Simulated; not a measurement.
What PBE and CCSD(T) cost for B3P3

B3P3 has 6 atoms, and is taken here with a charge of +1 and with spin multiplicity 2. A run at the CCSD(T)/def2-TZVPP level (219 basis functions) took 16 min, on 4 threads of an Arm Neoverse V2, building on an earlier run.

Neighbour distances: P–P 2.12 Å, B–P 1.79 to 2.04 Å, B–B 1.64 to 1.75 Å. Single points, run with an electronic-structure code. Settings: unrestricted; no search from other starts. Each one ran with 4 threads of an Arm Neoverse V2.

Method        Basis                       Energy (hartree)  Correlation energy (hartree)  Wall time  Notes
PBE-D4        def2-TZVP (204 functions)   −1097.75836       –                             3.6 s      started from an earlier run; also forces
r²SCAN-D4     def2-TZVP (204 functions)   −1098.20315       –                             8.0 s      started from an earlier run
HF            STO-3G (42 functions)       −1083.59826       –                             0.20 s
B3LYP-D4      def2-TZVP (204 functions)   −1098.38008       –                             5.5 s      started from an earlier run
CAM-B3LYP-D4  def2-TZVP (204 functions)   −1098.26256       –                             9.0 s      started from an earlier run
PBE0-D4       def2-TZVP (204 functions)   −1097.83865       –                             5.5 s      started from an earlier run
MP2           def2-TZVP (204 functions)   −1096.61573       −0.64385                      4.0 s      18 frozen orbitals; started from an earlier run
CCSD(T)       def2-TZVPP (219 functions)  −1096.72523       −0.75318                      16 min     18 frozen orbitals; started from an earlier run

No ratio to PBE-D4/def2-TZVP is drawn for the higher levels, since the runs differ in settings. ⟨S²⟩ of the unrestricted determinant reaches 1.73, against 0.75 for a pure spin state. The T1 diagnostic reaches 0.058, so coupled cluster is less dependable here than usual.

The CCSD(T)/def2-TZVPP run was launched with:
    dft run in.yaml --threads 4 --pin off --events-out ev --progress --plain --max-ram 4787MiB

Times are wall-clock times, each measured once on a shared host, where other jobs can slow it. The times of the program are those of a development build of December 2026. The results hold for the settings shown, and need not be converged.
